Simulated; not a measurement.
The cost of calculations on Sn2H2O3Cl2

Sn2H2O3Cl2 has 9 atoms, and is taken here as neutral and with spin multiplicity 1. A run at the r²SCAN-D4/def2-SVP level (140 basis functions) needed 5.7 s, on 2 threads of an Intel Xeon at 2.5 GHz (Skylake/Cascade Lake). Every run below took under ten seconds.

Neighbour distances: Sn–Cl 2.35 to 2.37 Å, Sn–O 2.20 to 2.55 Å, O–O 1.42 Å, O–H 0.96 to 0.97 Å. Single points, run with an electronic-structure code. Each run used 2 threads of an Intel Xeon at 2.5 GHz (Skylake/Cascade Lake).

Method     Basis                     Energy (hartree)  Wall time  Notes
r²SCAN-D4  def2-SVP (140 functions)  −1575.50997       5.7 s      no search from other starts; core potential
HF         STO-3G (89 functions)     −13058.57509      4.5 s

No ratio is drawn from the two times, since the runs differ in settings.

The r²SCAN-D4/def2-SVP run was launched with:
    dft run input.yaml --threads 2 --pin off --max-ram 4350MiB --events-out events.jsonl --progress --plain --runs-dir runs

Each time is the wall time of a single run on a host shared with other jobs, which makes it rough. The times of the program are those of a development build of December 2026. Unless noted, its times include a search for a lower state from other starts. Results belong to these settings; their convergence is not shown here.
